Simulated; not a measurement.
# How long does r²SCAN take for C2H8SiSn?

C2H8SiSn (SMILES CC[SiH2][SnH]) has 12 atoms, and is taken here as neutral and with spin multiplicity 1. A run at the r²SCAN-D4/def2-SVP level (112 basis functions) needed 2.4 s, on 2 threads of an Arm Neoverse V2. Every run below took under ten seconds.

Neighbour distances include: Sn–Si 2.61 Å, Si–C 1.92 Å, C–C 1.52 Å, Sn–H 1.80 Å. Single points, computed with an electronic-structure code. Hardware for each run: 2 threads of an Arm Neoverse V2.
- r²SCAN-D4 (def2-SVP, 112 functions; no search from other starts; core potential): 2.4 s; energy −584.63485 hartree
- HF (STO-3G, 54 functions): 0.46 s; energy −6328.33976 hartree

No cost ratio is given, since the runs differ in settings.

The r²SCAN-D4/def2-SVP run was launched with `dft run input.yaml --threads 2 --pin off --max-ram 4350MiB --events-out events.jsonl --progress --plain --runs-dir runs`.

Times are wall-clock times, each measured once on a shared host, where other jobs can slow it. The program was a development build of December 2026, and later builds may differ in speed. Unless noted, its times include a search for a lower state from other starts. The results hold for the settings shown, and need not be converged.
